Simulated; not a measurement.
# How long does CCSD(T) take for C2H6FNSi2?

C2H6FNSi2 (SMILES C#C[SiH](F)N[SiH3]) has 12 atoms, and is taken here as neutral and with spin multiplicity 1. A run at the CCSD(T)/def2-SVP level (122 basis functions) needed 11 s, on 2 threads of an Intel Xeon Platinum 8375C (Ice Lake).

Neighbour distances include: Si–F 1.63 Å, Si–N 1.72 to 1.75 Å, Si–C 1.83 Å, C–C 1.22 Å. Single points, run with an electronic-structure code. Hardware for each run: 2 threads of an Intel Xeon Platinum 8375C (Ice Lake).
- MP2 (def2-TZVPP, 292 functions; 14 frozen orbitals): 8.4 s; energy −812.18549 hartree, correlation energy −1.00144 hartree
- CCSD(T) (def2-SVP, 122 functions; 14 frozen orbitals): 11 s; energy −811.55407 hartree, correlation energy −0.86941 hartree

No cost ratio is given, since the runs differ in settings.

Another geometry was used too. Neighbour distances include: Si–F 1.61 Å, Si–N 1.72 to 1.73 Å, Si–C 1.85 Å, C–C 1.20 Å. Single point, run with an electronic-structure code. Settings: def2-SVP (122 functions); no search from other starts. r²SCAN-D4 took 1.7 s on 2 threads of an Intel Xeon Platinum 8375C (Ice Lake). Result: energy −812.90526 hartree, HOMO–LUMO gap 5.38 eV.

The CCSD(T)/def2-SVP run was launched with `dft run input.yaml --threads 2 --pin off --max-ram 5220MiB --events-out events.jsonl --progress --plain --runs-dir runs`.

Times are wall-clock times, each measured once on a shared host, where other jobs can slow it. The program was a development build of December 2026, and later builds may differ in speed. Unless noted, its times include a search for a lower state from other starts. The results hold for the settings shown, and need not be converged.
